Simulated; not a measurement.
CH3AlOSb: results and run times by method

CH3AlOSb has 7 atoms, and is taken here with a charge of −1 and with spin multiplicity 1. A run at the CCSD(T)/def2-SVPD level (123 basis functions) needed 20 s, on 2 threads of an Intel Xeon Platinum 8488C (Sapphire Rapids). Every run below took under a minute.

Neighbour distances: Al–Sb 2.55 Å, C–Sb 2.26 Å, Al–O 1.65 Å, C–H 1.10 Å. Single points, run with an electronic-structure code. Settings: core potential. Hardware for each run: 2 threads of an Intel Xeon Platinum 8488C (Sapphire Rapids).

Method   Basis                        Energy (hartree)  Correlation energy (hartree)  HOMO–LUMO gap (eV)  Wall time  Notes
PBE0     def2-TZVPD (203 functions)   −597.71951        –                             3.35                6.0 s      also forces
MP2      def2-TZVPPD (232 functions)  −596.62324        −0.86596                      –                   11 s       11 frozen orbitals
CCSD(T)  def2-SVPD (123 functions)    −596.13688        −0.60545                      –                   20 s       11 frozen orbitals

No ratio to PBE0/def2-TZVPD is drawn for MP2/def2-TZVPPD or CCSD(T)/def2-SVPD, since the runs differ in settings.

Another geometry was used too. Neighbour distances: Al–Sb 2.55 Å, C–Sb 2.15 Å, Al–O 1.59 Å, C–H 1.08 to 1.09 Å. Single point, run with an electronic-structure code. Settings: def2-SVPD (123 functions); no search from other starts; core potential. r²SCAN-D4 took 2.0 s on 2 threads of an Intel Xeon Platinum 8488C (Sapphire Rapids). Result: energy −597.73749 hartree, HOMO–LUMO gap 2.34 eV.

The highest filled level lies above zero in at least one run, where the extra charge is then held only by the finite basis.

The CCSD(T)/def2-SVPD run was launched with:
    dft run input.yaml --threads 2 --pin off --max-ram 4350MiB --events-out events.jsonl --progress --plain --runs-dir runs

Each time is the wall time of a single run on a host shared with other jobs, which makes it rough. The times of the program are those of a development build of December 2026. Unless noted, its times include a search for a lower state from other starts. The results hold for the settings shown, and need not be converged.
